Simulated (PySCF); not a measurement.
# Timings for C5H7GeN: PBE and PBE0

C5H7GeN (SMILES N#C[CH]1C=C[CH2][GeH2]1) has 14 atoms, and is taken here as neutral and with spin multiplicity 1. An NMR calculation at the PBE0/pcSseg-1 level (178 basis functions) took 21 s in PySCF, on 1 thread of an Arm Neoverse V2.

Neighbour distances include: Ge–C 1.99 to 2.01 Å, C–N 1.14 Å, C–C 1.32 to 1.51 Å, Ge–H 1.50 to 1.51 Å. NMR calculations, computed with PySCF 2.14.0 (with in-house routines). Settings: pcSseg-1 (178 functions); density fitting. Hardware for each run: 1 thread of an Arm Neoverse V2.
- PBE: 34 s; mean C shielding 94.8 ppm, mean H shielding 27.43 ppm, HOMO–LUMO gap 5.47 eV
- PBE0 (also field gradients): 21 s; mean C shielding 98.9 ppm, mean H shielding 27.60 ppm, HOMO–LUMO gap 7.63 eV

No ratio is drawn from the two times, since the runs differ in settings.

Times are wall-clock times, each measured once on a shared host, where other jobs can slow it. Results belong to these settings; their convergence is not shown here.
